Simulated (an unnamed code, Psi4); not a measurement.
# BSi2NH8: results and run times by method

BSi2NH8 (SMILES BN[SiH2][SiH3]) has 12 atoms, and is taken here as neutral and with spin multiplicity 1. A run at the CCSD(T)/def2-TZVPP level (258 basis functions) took 89 s in the unnamed code, on 4 threads of an Arm Neoverse V2.

Neighbour distances include: Si–Si 2.34 Å, Si–N 1.75 Å, B–N 1.40 Å, Si–H 1.48 to 1.49 Å. Single points, run with the unnamed code. Each run used 4 threads of an Arm Neoverse V2.

| Method | Basis | Energy (hartree) | Correlation energy (hartree) | HOMO–LUMO gap (eV) | Dipole (D) | Wall time | Notes |
| --- | --- | --- | --- | --- | --- | --- | --- |
| LDA | def2-TZVPP (258 functions) | −660.36183 | – | 5.33 | – | 1.1 s |  |
| revPBE-D4 | def2-TZVPP (258 functions) | −663.36304 | – | 5.51 | – | 1.7 s |  |
| B97M-V | def2-TZVPP (258 functions) | −663.34243 | – | 5.95 | – | 7.5 s |  |
| r²SCAN-D4 | def2-TZVPP (258 functions) | −663.38332 | – | 6.02 | 1.33 | 3.8 s | also forces |
| HSE06-D4 | def2-TZVPP (258 functions) | −663.12387 | – | 6.72 | – | 2.9 s |  |
| LC-ωPBE | def2-TZVPP (258 functions) | −663.25335 | – | 12.27 | – | 2.4 s |  |
| PBE0-D4 | def2-TZVPP (258 functions) | −663.14323 | – | 7.49 | – | 2.5 s |  |
| B2PLYP | def2-TZVPP (258 functions) | −663.17032 | – | – | – | 4.4 s | 12 frozen orbitals |
| MP2 | def2-QZVPP (494 functions) | −662.39113 | −0.60818 | – | – | 17 s | 12 frozen orbitals |
| RPA@PBE | def2-TZVPP (258 functions) | −662.75929 | −1.05379 | – | – | 4.3 s | 12 frozen orbitals |
| CCSD(T) | def2-TZVPP (258 functions) | −662.41340 | −0.65274 | – | – | 89 s | 12 frozen orbitals |

At the same numerical settings on the same kind of machine, B2PLYP/def2-TZVPP took about 4.0 times as long as LDA/def2-TZVPP, RPA@PBE/def2-TZVPP about 3.9 times and CCSD(T)/def2-TZVPP about 81 times. No ratio to LDA/def2-TZVPP is drawn for r²SCAN-D4/def2-TZVPP or MP2/def2-QZVPP, since the runs differ in settings.

Neighbour distances include: Si–Si 2.34 Å, Si–N 1.75 Å, B–N 1.40 Å, Si–H 1.48 to 1.49 Å. Single points, run with Psi4 1.11. Settings: density fitting. Hardware for each run: 2 threads of an AMD EPYC 9R45 (Zen 5).

| Method | Basis | Energy (hartree) | Correlation energy (hartree) | HOMO–LUMO gap (eV) | Dipole (D) | Notes |
| --- | --- | --- | --- | --- | --- | --- |
| PBE-D4 | def2-TZVPP (258 functions) | −663.06812 | – | 5.45 | 1.40 |  |
| r²SCAN-D4 | def2-TZVPP (258 functions) | −663.38339 | – | 6.01 | 1.33 |  |
| B3LYP-D4 | def2-TZVPP (258 functions) | −663.56196 | – | 7.09 | 1.31 |  |
| MP2 | def2-QZVPP (494 functions) | −662.39080 | −0.60794 | – | – | 12 frozen orbitals; density fitting for correlation |
| CCSD(T) | def2-TZVPP (258 functions) | −662.41387 | −0.65326 | – | – | 12 frozen orbitals; density fitting for correlation |

No ratio to PBE-D4/def2-TZVPP is drawn for the higher levels, since the runs differ in settings.

The CCSD(T)/def2-TZVPP (unnamed code) run was launched with `dft run in.yaml --threads 4 --pin off --events-out ev --progress --plain --max-ram 10444MiB`.

Times are wall-clock times, each measured once on a shared host, where other jobs can slow it. The unnamed code was a development build of December 2026, and later builds may differ in speed. Unless noted, its times include a search for a lower state from other starts. Results belong to these settings; their convergence is not shown here.
